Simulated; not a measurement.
# Timings for Sn3Ge: PBE and r²SCAN

The system is a crystal of composition Sn3Ge. A run at the r²SCAN level (4 atoms, 6×6×12 k mesh) took 34 s, on 1 thread of an Intel Xeon at 2.7 GHz. Every run below took under five minutes.

Starting cell: 4 atoms, space group P-62m, edges of 6.449, 6.449 and 2.960 Å, angles of 90°, 90° and 120°, 26.66 Å³ per atom. Relaxation of cell and atoms, run with an electronic-structure code. Settings: plane waves to 420 eV with PAW; a 6×6×12 k mesh; no spin polarisation. PBE took 1.8 min on 1 thread of an Intel Xeon at 2.7 GHz. Result: relaxed volume 26.51 Å³/atom, no gap.

Another cell: 4 atoms, space group P-62m, edges of 6.363, 6.363 and 3.024 Å, angles of 90°, 90° and 120°, 26.51 Å³ per atom. Single point with forces and stress, computed with an electronic-structure code. Settings: plane waves to 500 eV with PAW; a 6×6×12 k mesh; no spin polarisation. r²SCAN took 34 s on 1 thread of an Intel Xeon at 2.7 GHz. Result: no gap, pressure −1.7 GPa, largest force 0.089 eV/Å.

The r²SCAN run was launched with `dft run input.yaml --threads 1 --pin off --max-ram 2560MiB --backend cpu --events-out ev --progress --plain --runs-dir out`.

Each time is the wall time of a single run on a shared host, where other jobs can slow it. The times of the program are those of a development build of December 2026. Results belong to these settings; their convergence is not shown here.
